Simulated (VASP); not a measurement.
# How long does r²SCAN take for AlBN3?

The system is a crystal of composition AlBN3. A run at the r²SCAN level (10 atoms, 7×7×7 k mesh) took 6.8 min in VASP, with 1 MPI rank on an Intel Xeon Platinum 8175M (Skylake).

Cell: 10 atoms, space group R-3c, edges of 4.586, 4.586 and 5.400 Å, angles of 64.9°, 115.1° and 120°, 8.57 Å³ per atom. Single points with forces and stress, computed with VASP 6.6.1. Settings: no spin polarisation.

| Method | Basis | k mesh | Gap (eV) | Pressure (GPa) | Largest force (eV/Å) | Wall time | Hardware | Notes |
| --- | --- | --- | --- | --- | --- | --- | --- | --- |
| PBEsol | PAW (Al, B, N), 600 eV | 5×5×5 | none | 6.8 | 0.882 | 60 s | 1 MPI rank, AMD EPYC (Zen 5) |  |
| r²SCAN | PAW (Al, B, N), 520 eV | 7×7×7 | none | 7.3 | 0.818 | 6.8 min | 1 MPI rank, Intel Xeon Platinum 8175M (Skylake) | also fields on a grid |

No ratio is drawn from the two times, since the runs differ in hardware and settings. The forces show that the atoms are well away from equilibrium. The time of r²SCAN includes a first step with PBE, which took 85 s.

Each step of the r²SCAN run was launched with `mpirun -np 1 vasp_std > vasp.out`.

Times are wall-clock times, each measured once on a shared host, where other jobs can slow it. Results belong to these settings; their convergence is not shown here.
